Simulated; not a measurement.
# Timings for Th2RhSi3: PBE and PBE0

The system is a crystal of composition Th2RhSi3. A run at the PBE0 level (6 atoms, 6×6×6 k mesh) needed 2.2 min, on 8 threads of an Arm Neoverse V2. Every run below took under five minutes.

Cell: 6 atoms, space group Imm2, edges of 7.719 Å, angles of 149.3°, 148.1° and 44.9°, 20.61 Å³ per atom. Single points with forces, stress and populations, run with an electronic-structure code. Settings: plane waves to 420 eV with PAW; a 6×6×6 k mesh; no spin polarisation. Each one ran with 8 threads of an Arm Neoverse V2.

| Method | Gap (eV) | Pressure (GPa) | Largest force (eV/Å) | Wall time | Notes |
| --- | --- | --- | --- | --- | --- |
| PBE | none | −0.1 | 0.069 | 3.5 s | also fields on a grid |
| PBE0 | none | −2.1 | 0.136 | 2.2 min | also DOS |

No cost ratio is given, since the runs differ in settings.

The PBE0 run was launched with `dft run input.yaml --threads 8 --pin off --max-ram 12288MiB --backend cpu --events-out ev --progress --plain --runs-dir out`.

Each time is the wall time of a single run on a host shared with other jobs, which makes it rough. The times of the program are those of a development build of December 2026. Results belong to these settings; their convergence is not shown here.
